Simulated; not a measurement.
# The cost of calculations on C4H4F4O

C4H4F4O (SMILES CC1(F)OC1C(F)(F)F) has 13 atoms, and is taken here as neutral and with spin multiplicity 1. A run at the r²SCAN-D4/def2-SVP level (146 basis functions) took 2.0 s, on 4 threads of an Arm Neoverse V1. Every run below took under ten seconds.

Neighbour distances: C–F 1.33 to 1.36 Å, C–O 1.37 to 1.40 Å, C–C 1.47 to 1.52 Å, C–H 1.09 Å. Single points, computed with an electronic-structure code. Hardware for each run: 4 threads of an Arm Neoverse V1.

| Method | Basis | Energy (hartree) | Wall time | Notes |
| --- | --- | --- | --- | --- |
| r²SCAN-D4 | def2-SVP (146 functions) | −628.63627 | 2.0 s | no search from other starts |
| HF | STO-3G (49 functions) | −617.92649 | 0.22 s |  |

No cost ratio is given, since the runs differ in settings.

The r²SCAN-D4/def2-SVP run was launched with `dft run input.yaml --threads 4 --pin off --max-ram 7830MiB --events-out events.jsonl --progress --plain --runs-dir runs`.

Times are wall-clock times, each measured once on a shared host, where other jobs can slow it. The program was a development build of December 2026, and later builds may differ in speed. Unless noted, its times include a search for a lower state from other starts. The results hold for the settings shown, and need not be converged.
